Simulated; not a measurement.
# CH4ClFSiTe at 2 levels of theory: results, times and hardware

CH4ClFSiTe (SMILES F[SiH](Cl)C[TeH]) has 9 atoms, and is taken here as neutral and with spin multiplicity 1. A run at the r²SCAN-D4/def2-SVP level (110 basis functions) finished in 2.4 s, on 2 threads of an Arm Neoverse V1. Every run below took under ten seconds.

Neighbour distances include: C–Te 2.17 Å, Si–Cl 2.00 Å, Si–F 1.61 Å, Si–C 1.88 Å. Single points, computed with an electronic-structure code. Hardware for each run: 2 threads of an Arm Neoverse V1.

| Method | Basis | Energy (hartree) | Wall time | Notes |
| --- | --- | --- | --- | --- |
| r²SCAN-D4 | def2-SVP (110 functions) | −1157.81230 | 2.4 s | no search from other starts; core potential |
| HF | STO-3G (59 functions) | −7425.17129 | 0.52 s |  |

No cost ratio is given, since the runs differ in settings.

The r²SCAN-D4/def2-SVP run was launched with `dft run input.yaml --threads 2 --pin off --max-ram 4350MiB --events-out events.jsonl --progress --plain --runs-dir runs`.

Times are wall-clock times, each measured once on a host shared with other jobs, which makes it rough. The times of the program are those of a development build of December 2026. Unless noted, its times include a search for a lower state from other starts. Results belong to these settings; their convergence is not shown here.
